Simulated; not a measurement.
# The cost of calculations on C2H2N2

C2H2N2 has 6 atoms, and is taken here with a charge of +1 and with spin multiplicity 2. A run at the CCSD(T)/def2-TZVPP level (152 basis functions) needed 90 s, on 2 threads of an Arm Neoverse V2. Every run below took under five minutes.

Neighbour distances: C–N 1.16 to 1.33 Å, C–H 1.09 Å. Single points, run with an electronic-structure code. Settings: unrestricted. Hardware for each run: 2 threads of an Arm Neoverse V2.

| Method | Basis | Energy (hartree) | Correlation energy (hartree) | Wall time | Notes |
| --- | --- | --- | --- | --- | --- |
| PBE-D4 | def2-TZVPP (152 functions) | −186.31891 | – | 3.0 s |  |
| r²SCAN-D4 | def2-TZVPP (152 functions) | −186.42810 | – | 8.0 s |  |
| B3LYP-D4 | def2-TZVPP (152 functions) | −186.53844 | – | 4.2 s |  |
| PBE0-D4 | def2-TZVPP (152 functions) | −186.31009 | – | 3.8 s |  |
| ωB97M-V | def2-TZVPP (152 functions) | −186.46564 | – | 25 s |  |
| B2PLYP | def2-TZVPP (152 functions) | −186.38194 | – | 11 s | 4 frozen orbitals |
| MP2 | def2-QZVPP (288 functions) | −186.11327 | −0.64659 | 58 s | 4 frozen orbitals |
| CCSD(T) | def2-TZVPP (152 functions) | −186.14575 | −0.68664 | 90 s | 4 frozen orbitals |

No ratio to PBE-D4/def2-TZVPP is drawn for the higher levels, because of different settings or searches for a lower state. ⟨S²⟩ of the unrestricted determinant reaches 1.15, against 0.75 for a pure spin state. The T1 diagnostic reaches 0.047, so coupled cluster is less dependable here than usual.

The CCSD(T)/def2-TZVPP run was launched with `dft run in.yaml --threads 2 --pin off --events-out ev --progress --plain --max-ram 4352MiB`.

Each time is the wall time of a single run on a host shared with other jobs, which makes it rough. The program was a development build of December 2026, and later builds may differ in speed. Unless noted, its times include a search for a lower state from other starts. The results hold for the settings shown, and need not be converged.
